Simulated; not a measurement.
# What PBE and full CI cost for Ge2HO

Ge2HO has 4 atoms, and is taken here as neutral and with spin multiplicity 6, which need not be its ground state. A run at the full CI/STO-3G level (42 basis functions) took 9.5 s, on 1 thread of an Arm Neoverse V1. Every run below took under five minutes.

Neighbour distances: Ge–O 1.76 to 1.79 Å, Ge–H 1.57 Å. Single points, computed with an electronic-structure code. Each run used 1 thread of an Arm Neoverse V1.

| Method | Basis | Energy (hartree) | Correlation energy (hartree) | Wall time | Notes |
| --- | --- | --- | --- | --- | --- |
| PBE | cc-pVDZ (73 functions) | −4228.81314 | – | 21 s | unrestricted |
| B97M-V | cc-pVDZ (73 functions) | −4228.70153 | – | 56 s | unrestricted |
| r²SCAN | cc-pVDZ (73 functions) | −4229.47279 | – | 34 s | unrestricted |
| HF | cc-pVDZ (73 functions) | −4225.95161 | – | 7.5 s | unrestricted |
| B3LYP | cc-pVDZ (73 functions) | −4229.60462 | – | 7.5 s | unrestricted |
| PBE0 | cc-pVDZ (73 functions) | −4228.92112 | – | 7.5 s | unrestricted |
| ωB97M-V | cc-pVDZ (73 functions) | −4229.26950 | – | 28 s | unrestricted |
| B2PLYP | cc-pVDZ (73 functions) | −4228.62696 | – | 7.5 s | 29 frozen orbitals; unrestricted |
| MP2 | cc-pVDZ (73 functions) | −4226.22842 | −0.27680 | 1.8 s | 29 frozen orbitals; unrestricted; no search from other starts |
| RPA@PBE | cc-pVDZ (73 functions) | −4226.37699 | −0.48833 | 30 s | 29 frozen orbitals; unrestricted |
| MRCISD+Q(13,11) | cc-pVDZ (73 functions) | −4226.25364 | – | 43 s | frozen core; restricted open-shell |
| CCSD(T) | cc-pVDZ (73 functions) | −4226.25705 | −0.30544 | 49 s | 29 frozen orbitals; unrestricted |
| CCSDT(Q) | cc-pVDZ (73 functions) | −4226.25907 | −0.30744 | 2.6 min | 29 frozen orbitals; unrestricted |
| full CI | STO-3G (42 functions) | −4177.78034 | – | 9.5 s | 29 frozen orbitals; restricted open-shell |

No ratio to PBE/cc-pVDZ is drawn for the higher levels, because of different settings or searches for a lower state. CCSDT(Q)/cc-pVDZ lies 2.02 millihartree below CCSD(T)/cc-pVDZ.

The full CI/STO-3G run was launched with `dft run in.yaml --threads 1 --pin off --events-out ev --progress --plain --max-ram 2393MiB`.

Times are wall-clock times, each measured once on a host shared with other jobs, which makes it rough. The program was a development build of December 2026, and later builds may differ in speed. Unless noted, its times include a search for a lower state from other starts. Results belong to these settings; their convergence is not shown here.
